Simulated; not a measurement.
How long does CCSD(T) take for SnSi2H2F?

SnSi2H2F has 6 atoms, and is taken here with a charge of +1 and with spin multiplicity 1. A run at the CCSD(T)/def2-SVP level (86 basis functions) finished in 22 s, on 1 thread of an AMD EPYC (Zen 3).

Neighbour distances include: Sn–Si 2.59 Å, Sn–F 2.39 Å, Si–Si 2.26 Å, Si–F 1.75 Å. Single points, run with an electronic-structure code. Settings: core potential. Each run used 1 thread of an AMD EPYC (Zen 3).

Method   Basis                       Energy (hartree)  Correlation energy (hartree)  Wall time  Notes
MP2      def2-TZVPP (193 functions)  −892.38707        −0.76234                      34 s       15 frozen orbitals
CCSD(T)  def2-SVP (86 functions)     −891.78688        −0.50291                      22 s       15 frozen orbitals

No cost ratio is given, since the runs differ in settings.

The CCSD(T)/def2-SVP run was launched with:
    dft run input.yaml --threads 1 --pin off --max-ram 2610MiB --events-out events.jsonl --progress --plain --runs-dir runs

Each time is the wall time of a single run on a host shared with other jobs, which makes it rough. The program was a development build of December 2026, and later builds may differ in speed. Unless noted, its times include a search for a lower state from other starts. The results hold for the settings shown, and need not be converged.
